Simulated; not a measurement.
# How long does B2PLYP take for HfH2O2Cl?

HfH2O2Cl has 6 atoms, and is taken here as neutral and with spin multiplicity 4, which need not be its ground state. A run at the B2PLYP/def2-TZVP level (151 basis functions) finished in 18 s, on 2 threads of an AMD EPYC 7R13 (Zen 3). Every run below took under a minute.

Neighbour distances: Hf–Cl 2.39 Å, Hf–O 2.12 Å, O–H 0.97 Å. Single points, run with an electronic-structure code. Settings: def2-TZVP (151 functions); unrestricted; core potential. Hardware for each run: 2 threads of an AMD EPYC 7R13 (Zen 3).

| Method | Energy (hartree) | Wall time | Notes |
| --- | --- | --- | --- |
| PBE | −659.62539 | 9.0 s |  |
| r²SCAN | −659.87539 | 21 s |  |
| B3LYP | −659.97992 | 12 s |  |
| PBE0 | −659.61914 | 12 s |  |
| ωB97M-V | −659.78753 | 42 s |  |
| B2PLYP | −659.54179 | 18 s | 11 frozen orbitals |

No ratio to PBE is drawn for the higher levels, because of searches for a lower state.

The B2PLYP run was launched with `dft run in.yaml --threads 2 --pin off --events-out ev --progress --plain --max-ram 11520MiB --backend cpu`.

Each time is the wall time of a single run on a host shared with other jobs, which makes it rough. The times of the program are those of a development build of December 2026. Unless noted, its times include a search for a lower state from other starts. The results hold for the settings shown, and need not be converged.
